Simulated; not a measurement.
What PBE and r²SCAN cost for CaMg3

The system is a crystal of composition CaMg3. A relaxation of cell and atoms at the r²SCAN level (4 atoms, 10×10×10 k mesh) took 35 s, on 1 thread of a virtual AMD Turin (Zen 5).

Starting cell: 4 atoms, space group Pm-3m, edges of 4.754 Å, angles of 90°, 26.86 Å³ per atom. Relaxations of cell and atoms, run with an electronic-structure code. Settings: a 10×10×10 k mesh; no spin polarisation.

Method  Basis        Relaxed volume (Å³/atom)  Gap (eV)  Wall time  Hardware
PBE     PAW, 420 eV  27.19                     none      44 s       1 thread, Arm Neoverse N1
r²SCAN  PAW, 500 eV  27.00                     none      35 s       1 thread, virtual AMD Turin (Zen 5)

No cost ratio is given, since the runs differ in hardware and settings.

The r²SCAN run was launched with:
    dft run input.yaml --threads 1 --pin off --max-ram 3072MiB --backend cpu --events-out ev --progress --plain --runs-dir out

Times are wall-clock times, each measured once on a shared host, where other jobs can slow it. The program was a development build of December 2026, and later builds may differ in speed. The results hold for the settings shown, and need not be converged.
